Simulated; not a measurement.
# What HF and r²SCAN cost for B2SiHOF

B2SiHOF (SMILES [O+]#[Si][BH-]=BF) has 6 atoms, and is taken here as neutral and with spin multiplicity 1. A run at the r²SCAN-D4/def2-SVP level (79 basis functions) took 1.2 s, on 1 thread of an Intel Xeon 6975P-C (Granite Rapids).

Neighbour distances include: Si–O 1.51 Å, B–Si 1.86 Å, B–F 1.30 Å, B–B 1.50 Å. Single points, run with an electronic-structure code. Each run used 1 thread of an Intel Xeon 6975P-C (Granite Rapids).
- r²SCAN-D4 (def2-SVP, 79 functions; no search from other starts): 1.2 s; energy −514.42992 hartree, HOMO–LUMO gap 2.66 eV
- HF (STO-3G, 30 functions): 0.16 s; energy −506.67612 hartree

No cost ratio is given, since the runs differ in settings.

The r²SCAN-D4/def2-SVP run was launched with `dft run input.yaml --threads 1 --pin off --max-ram 2610MiB --events-out events.jsonl --progress --plain --runs-dir runs`.

Each time is the wall time of a single run on a shared host, where other jobs can slow it. The times of the program are those of a development build of December 2026. Unless noted, its times include a search for a lower state from other starts. Results belong to these settings; their convergence is not shown here.
